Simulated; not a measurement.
The cost of calculations on BaCa2I6

The system is a crystal of composition BaCa2I6. A relaxation of cell and atoms at the r²SCAN+rVV10 level (9 atoms, 6×6×4 k mesh) took 2.4 min, on 4 threads of an Arm Neoverse V1.

Starting cell: 9 atoms, space group P-31m, edges of 7.900, 7.900 and 7.338 Å, angles of 90°, 90° and 120°, 44.07 Å³ per atom. Relaxation of cell and atoms, computed with an electronic-structure code. Further output: fields on a grid. Settings: plane waves to 500 eV with PAW; a 6×6×4 k mesh; no spin polarisation. r²SCAN+rVV10 took 2.4 min on 4 threads of an Arm Neoverse V1. Result: relaxed volume 44.87 Å³/atom, gap 4.23 eV.

Another cell: 9 atoms, space group P-31m, edges of 8.038, 8.038 and 7.641 Å, angles of 90°, 90° and 120°, 47.50 Å³ per atom. Single point with forces, stress, Bader charges and fields on a grid, computed with an electronic-structure code. Settings: plane waves to 420 eV with PAW; a 6×6×4 k mesh; no spin polarisation. LDA took 79 s on 2 threads of an Arm Neoverse N1. Result: gap 3.70 eV, pressure −2.1 GPa, largest force 0.092 eV/Å.

The r²SCAN+rVV10 run was launched with:
    dft run input.yaml --threads 4 --pin off --max-ram 4608MiB --backend cpu --events-out ev --progress --plain --runs-dir out

Each time is the wall time of a single run on a host shared with other jobs, which makes it rough. The times of the program are those of a development build of December 2026. Gaps are read on the k mesh, which can miss the band edges. Results belong to these settings; their convergence is not shown here.
